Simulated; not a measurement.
# MgNH2OBr at 2 levels of theory: results, times and hardware

MgNH2OBr has 6 atoms, and is taken here as neutral and with spin multiplicity 1. A run at the r²SCAN-D4/def2-SVP level (88 basis functions) took 1.3 s, on 2 threads of an Arm Neoverse V2. Every run below took under ten seconds.

Neighbour distances include: Mg–Br 2.55 Å, N–Br 2.22 Å, Mg–O 1.86 Å, Mg–N 2.56 Å. Single points, run with an electronic-structure code. Each one ran with 2 threads of an Arm Neoverse V2.
- r²SCAN-D4 (def2-SVP, 88 functions; no search from other starts): 1.3 s; energy −2904.77815 hartree
- HF (STO-3G, 39 functions): 0.14 s; energy −2870.50287 hartree

No ratio is drawn from the two times, since the runs differ in settings.

The r²SCAN-D4/def2-SVP run was launched with `dft run input.yaml --threads 2 --pin off --max-ram 4350MiB --events-out events.jsonl --progress --plain --runs-dir runs`.

Times are wall-clock times, each measured once on a shared host, where other jobs can slow it. The program was a development build of December 2026, and later builds may differ in speed. Unless noted, its times include a search for a lower state from other starts. Results belong to these settings; their convergence is not shown here.
